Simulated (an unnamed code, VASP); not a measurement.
# The cost of calculations on Na4BeAs2

The system is a crystal of composition Na4BeAs2. A run at the r²SCAN level (7 atoms, 6×6×6 k mesh) took 13 min in VASP, with 1 MPI rank on an AMD EPYC 7R43 (Zen 3).

Cell: 7 atoms, space group R-3m, edges of 5.029, 5.029 and 8.507 Å, angles of 107.2°, 107.2° and 60°, 25.02 Å³ per atom. Single point with forces and stress, computed with VASP 6.6.1. Settings: plane waves to 520 eV with PAW (As, Be, Na_pv); a 6×6×6 k mesh; no spin polarisation. r²SCAN took 13 min with 1 MPI rank on an AMD EPYC 7R43 (Zen 3). Result: gap 1.14 eV, pressure −0.1 GPa, largest force 0.008 eV/Å.

The time of r²SCAN includes a first step with PBE, which took 2.2 min.

Another cell: 7 atoms, space group R-3m, edges of 4.930, 4.930 and 7.919 Å, angles of 108.1°, 90° and 120°, 22.22 Å³ per atom. Single point with forces, stress, bands on a path, DOS, Bader charges, populations and fields on a grid, run with the unnamed code. Settings: plane waves to 420 eV with PAW; a 7×7×7 k mesh; no spin polarisation; started from an earlier run; PBE. Result: gap 0.78 eV, pressure 10.1 GPa, largest force 6.946 eV/Å.

The forces show that the atoms are well away from equilibrium.

Each step of the r²SCAN run was launched with `mpirun -np 1 vasp_std > vasp.out`.

Times are wall-clock times, each measured once on a host shared with other jobs, which makes it rough. The unnamed code was a development build of December 2026. Gaps are read on the k mesh, which can miss the band edges. The results hold for the settings shown, and need not be converged.
